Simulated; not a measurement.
# What PBE and PBE0 cost for Al2Si5

Al2Si5 has 7 atoms, and is taken here with a charge of +1 and with spin multiplicity 2. A run at the PBE0-D4/def2-TZVP level (259 basis functions) finished in 73 s, on 4 threads of an Arm Neoverse V2.

Neighbour distances: Si–Si 2.30 to 2.72 Å, Al–Si 2.39 to 2.63 Å. Single points, computed with an electronic-structure code. Settings: def2-TZVP (259 functions); unrestricted; no search from other starts. Hardware for each run: 4 threads of an Arm Neoverse V2.
- PBE-D4 (started from an earlier run): 12 s; energy −1931.13099 hartree
- r²SCAN-D4 (started from an earlier run): 64 s; energy −1931.90480 hartree
- PBE0-D4: 73 s; energy −1931.27261 hartree

No ratio to PBE-D4 is drawn for r²SCAN-D4 or PBE0-D4, because of different settings or a start from an earlier run. ⟨S²⟩ of the unrestricted determinant reaches 1.00, against 0.75 for a pure spin state.

The PBE0-D4 run was launched with `dft run in.yaml --threads 4 --pin off --events-out ev --progress --plain --max-ram 4787MiB`.

Each time is the wall time of a single run on a host shared with other jobs, which makes it rough. The times of the program are those of a development build of December 2026. The results hold for the settings shown, and need not be converged.
